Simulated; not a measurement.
How long does CCSDT(Q) take for As2?

As2 has 2 atoms, and is taken here with a charge of −1 and with spin multiplicity 6, which need not be its ground state. A run at the CCSDT(Q)/aug-cc-pVDZ level (72 basis functions) needed 1.7 min, on 1 thread of an Arm Neoverse V2. Every run below took under five minutes.

Neighbour distances: As–As 2.40 Å. Single points, computed with an electronic-structure code. Settings: aug-cc-pVDZ (72 functions); unrestricted. Each one ran with 1 thread of an Arm Neoverse V2.

Method    Energy (hartree)  Correlation energy (hartree)  Wall time  Notes
LDA       −4464.99834       –                             3.4 s
PBE       −4470.91852       –                             6.5 s
r²SCAN    −4471.56921       –                             17 s
HF        −4468.28528       –                             6.5 s
B3LYP     −4471.66769       –                             8.0 s
PBE0      −4471.04858       –                             7.5 s
ωB97M-V   −4471.33561       –                             21 s
B2PLYP    −4470.74658       –                             14 s       28 frozen orbitals
RPA@PBE   −4468.54516       −0.28705                      23 s       28 frozen orbitals
CCSD(T)   −4468.46818       −0.18290                      52 s       28 frozen orbitals
CCSDT(Q)  −4468.46979       −0.18451                      1.7 min    28 frozen orbitals

No ratio to PBE is drawn for the higher levels, because of searches for a lower state. The highest filled level lies above zero in at least one run, where the extra charge is then held only by the finite basis. CCSDT(Q) lies 1.61 millihartree below CCSD(T).

The CCSDT(Q) run was launched with:
    dft run in.yaml --threads 1 --pin off --events-out ev --progress --plain --max-ram 2393MiB

Times are wall-clock times, each measured once on a shared host, where other jobs can slow it. The program was a development build of December 2026, and later builds may differ in speed. Unless noted, its times include a search for a lower state from other starts. Results belong to these settings; their convergence is not shown here.
